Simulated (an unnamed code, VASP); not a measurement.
# Timings for Sb2P2: PBE, HSE06 and more

The system is a slab of composition Sb2P2. A run at the HSE06 level (4 atoms, 4×4×1 k mesh) took 24 s in the unnamed code, on one NVIDIA H100 GPU and 2 threads of an AMD EPYC 7R13 (Zen 3).

Cell: 4 atoms, edges of 4.733, 3.802 and 29.436 Å, angles of 90°. Single points with forces, stress and bands on a path, run with the unnamed code. Settings: no spin polarisation.

| Method | Basis | k mesh | Gap (eV) | Largest force (eV/Å) | Wall time | Hardware | Notes |
| --- | --- | --- | --- | --- | --- | --- | --- |
| PBE | PAW, 420 eV | 6×6×1 | 0.68 | 0.265 | 9.6 s | 2 threads, AMD EPYC 7R13 (Zen 3) |  |
| r²SCAN | PAW, 500 eV | 6×6×1 | 0.83 | 0.004 | 17 s | 2 threads, AMD EPYC 7R13 (Zen 3) |  |
| HF | PAW, 420 eV | 4×4×1 | 5.75 | 0.684 | 43 s | 1 × NVIDIA H100 + 2 threads, AMD EPYC 7R13 (Zen 3) |  |
| HSE06 | PAW, 420 eV | 4×4×1 | 1.33 | 0.213 | 24 s | 1 × NVIDIA H100 + 2 threads, AMD EPYC 7R13 (Zen 3) |  |
| PBE0 | PAW, 420 eV | 4×4×1 | 1.96 | 0.231 | 34 s | 1 × NVIDIA H100 + 2 threads, AMD EPYC 7R13 (Zen 3) | also fields on a grid |

No ratio to PBE is drawn for r²SCAN, HSE06 or PBE0, since the runs differ in hardware or settings.

The cell is the same as above. Single points with forces and stress, computed with VASP 6.6.1. Settings: no spin polarisation. Each one ran with 1 MPI rank on an Intel Xeon.

| Method | Basis | k mesh | Gap (eV) | Largest force (eV/Å) | Notes |
| --- | --- | --- | --- | --- | --- |
| PBE | PAW (P, Sb), 400 eV | 4×6×1 | 0.92 | 0.294 |  |
| r²SCAN | PAW (P, Sb), 440 eV | 4×6×1 | 1.02 | 0.120 |  |
| HF | PAW (P, Sb), 400 eV | 4×4×1 | 6.74 | 7.509 | also fields on a grid |
| PBE0 | PAW (P, Sb), 400 eV | 4×4×1 | 2.03 | 0.342 | also fields on a grid |

The starting cell is the same as above. Relaxation of the atoms and part of the cell, run with the unnamed code. Settings: plane waves to 420 eV with PAW; a 4×4×1 k mesh; no spin polarisation. HSE06 took 2.4 min on one NVIDIA H100 GPU and 2 threads of an AMD EPYC 7R13 (Zen 3). Result: gap 1.20 eV.

Another structure of this composition, at the start: 4 atoms, edges of 4.525, 3.874 and 28.397 Å, angles of 90°. Relaxations of the atoms and part of the cell, computed with the unnamed code. Settings: a 6×6×1 k mesh; no spin polarisation. Hardware for each run: one NVIDIA H100 GPU and 2 threads of an AMD EPYC 7R13 (Zen 3).

| Method | Basis | Gap (eV) | Wall time |
| --- | --- | --- | --- |
| LDA | PAW, 420 eV | 0.19 | 6.4 s |
| r²SCAN | PAW, 500 eV | 0.83 | 32 s |

No ratio is drawn from the two times, since the runs differ in settings.

Each step of the PBE0 (VASP) run was launched with `mpirun -np 1 vasp_std > vasp.out`.

Each time is the wall time of a single run on a host shared with other jobs, which makes it rough. Other jobs may have used the GPU too. The times of the unnamed code are those of a development build of December 2026. Gaps lie between the cell's highest filled and lowest empty level on the k mesh. The results hold for the settings shown, and need not be converged.
